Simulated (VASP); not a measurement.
# The cost of calculations on CdGa

The system is a crystal of composition CdGa. A run at the r²SCAN level (2 atoms, 6×6×6 k mesh) took 74 s in VASP, with 1 MPI rank on an Intel Xeon Platinum 8259CL (Cascade Lake).

Cell: 2 atoms, space group Fm-3m, edges of 3.904 Å, angles of 60°, 21.04 Å³ per atom. Single points, run with VASP 6.6.1. Settings: plane waves to 520 eV with PAW (Cd, Ga_d); a 6×6×6 k mesh; no spin polarisation.
- PBE (also fields on a grid): 7.5 s with 1 MPI rank on an AMD EPYC 9R45 (Zen 5); no gap, pressure 6.2 GPa
- r²SCAN: 74 s with 1 MPI rank on an Intel Xeon Platinum 8259CL (Cascade Lake); no gap, pressure 4.0 GPa

No cost ratio is given, since the runs differ in hardware and settings. The time of r²SCAN includes a first step with PBE, which took 16 s. A busy host probably lengthened the run of r²SCAN.

Each step of the r²SCAN run was launched with `mpirun -np 1 vasp_std > vasp.out`.

Each time is the wall time of a single run on a shared host, where other jobs can slow it. Results belong to these settings; their convergence is not shown here.
